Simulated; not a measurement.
# What PBE and CCSD(T) cost for Ge3F3

Ge3F3 has 6 atoms, and is taken here with a charge of −1 and with spin multiplicity 1. A run at the CCSD(T)/def2-SVPD level (183 basis functions) took 2.4 min, on 4 threads of an Arm Neoverse V1, building on an earlier run. Every run below took under five minutes.

Neighbour distances: Ge–Ge 2.43 to 2.45 Å, Ge–F 1.83 to 1.84 Å. Single points, run with an electronic-structure code. Settings: no search from other starts. Each one ran with 4 threads of an Arm Neoverse V1.

| Method | Basis | Energy (hartree) | Correlation energy (hartree) | HOMO–LUMO gap (eV) | Wall time | Notes |
| --- | --- | --- | --- | --- | --- | --- |
| PBE-D4 | def2-TZVPD (282 functions) | −6529.68027 | – | 1.57 | 4.3 s | started from an earlier run |
| r²SCAN-D4 | def2-TZVPD (282 functions) | −6530.72852 | – | 1.78 | 8.5 s | started from an earlier run |
| HF | STO-3G (69 functions) | −6449.20056 | – | 8.17 | 0.45 s |  |
| BHLYP-D4 | def2-TZVPD (282 functions) | −6530.70549 | – | 4.37 | 12 s | started from an earlier run |
| CAM-B3LYP-D4 | def2-TZVPD (282 functions) | −6531.17249 | – | 4.89 | 13 s | started from an earlier run |
| PBE0-D4 | def2-TZVPD (282 functions) | −6529.80727 | – | 3.02 | 14 s | started from an earlier run; also forces |
| PBE-QIDH | def2-TZVPD (282 functions) | −6528.76717 | – | – | 15 s | 30 frozen orbitals; started from an earlier run |
| MP2 | def2-TZVPD (282 functions) | −6526.18119 | −1.48690 | – | 12 s | 30 frozen orbitals; started from an earlier run |
| RPA@PBE | def2-TZVPD (282 functions) | −6526.78101 | −2.22178 | – | 12 s | 30 frozen orbitals; started from an earlier run |
| CCSD(T) | def2-SVPD (183 functions) | −6524.84377 | −1.30047 | – | 2.4 min | 30 frozen orbitals; started from an earlier run |

No ratio to PBE-D4/def2-TZVPD is drawn for the higher levels, because of different settings or a start from an earlier run. The highest filled level lies above zero in at least one run, where the extra charge is then held only by the finite basis.

The CCSD(T)/def2-SVPD run was launched with `dft run in.yaml --threads 4 --pin off --events-out ev --progress --plain --max-ram 4787MiB`.

Each time is the wall time of a single run on a host shared with other jobs, which makes it rough. The program was a development build of December 2026, and later builds may differ in speed. The results hold for the settings shown, and need not be converged.
